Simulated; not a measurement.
CH10B8N: results and run times by method

CH10B8N has 20 atoms, and is taken here with a charge of +1 and with spin multiplicity 3, which need not be its ground state. A run at the PBE0-D4/def2-TZVP level (370 basis functions) took 72 s, on 6 threads of an Intel Xeon at 2.5 GHz. Every run below took under five minutes.

Neighbour distances include: B–N 1.57 to 1.60 Å, B–C 1.65 to 1.76 Å, B–B 1.72 to 1.93 Å, N–H 1.02 Å. Single points, computed with an electronic-structure code. Settings: def2-TZVP (370 functions); unrestricted; no search from other starts. Each run used 6 threads of an Intel Xeon at 2.5 GHz.

Method     Energy (hartree)  Wall time  Notes
PBE-D4     −297.01536        25 s       started from an earlier run
r²SCAN-D4  −297.26646        33 s       started from an earlier run
PBE0-D4    −297.07535        72 s

No ratio to PBE-D4 is drawn for r²SCAN-D4 or PBE0-D4, because of different settings or a start from an earlier run.

The PBE0-D4 run was launched with:
    dft run in.yaml --threads 6 --pin off --events-out ev --progress --plain --max-ram 7833MiB

Each time is the wall time of a single run on a host shared with other jobs, which makes it rough. The program was a development build of December 2026, and later builds may differ in speed. Results belong to these settings; their convergence is not shown here.
